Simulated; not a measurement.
# C2H4LiO2 at 2 levels of theory: results, times and hardware

C2H4LiO2 (SMILES [O]1[CH]2[CH2]3[OH]->[Li]<-312) has 9 atoms, and is taken here as neutral and with spin multiplicity 2. A run at the r²SCAN-D4/def2-SVP level (85 basis functions) needed 2.8 s, on 2 threads of an Arm Neoverse V1. Every run below took under ten seconds.

Neighbour distances include: C–O 1.32 to 1.44 Å, C–C 1.49 Å, Li–O 1.68 to 2.03 Å, Li–C 2.40 to 2.45 Å. Single points, computed with an electronic-structure code. Settings: unrestricted. Each one ran with 2 threads of an Arm Neoverse V1.

| Method | Basis | Energy (hartree) | Wall time | Notes |
| --- | --- | --- | --- | --- |
| r²SCAN-D4 | def2-SVP (85 functions) | −236.27168 | 2.8 s | no search from other starts |
| HF | STO-3G (29 functions) | −232.15843 | 0.38 s |  |

No ratio is drawn from the two times, since the runs differ in settings.

The r²SCAN-D4/def2-SVP run was launched with `dft run input.yaml --threads 2 --pin off --max-ram 4350MiB --events-out events.jsonl --progress --plain --runs-dir runs`.

Times are wall-clock times, each measured once on a shared host, where other jobs can slow it. The program was a development build of December 2026, and later builds may differ in speed. Unless noted, its times include a search for a lower state from other starts. The results hold for the settings shown, and need not be converged.
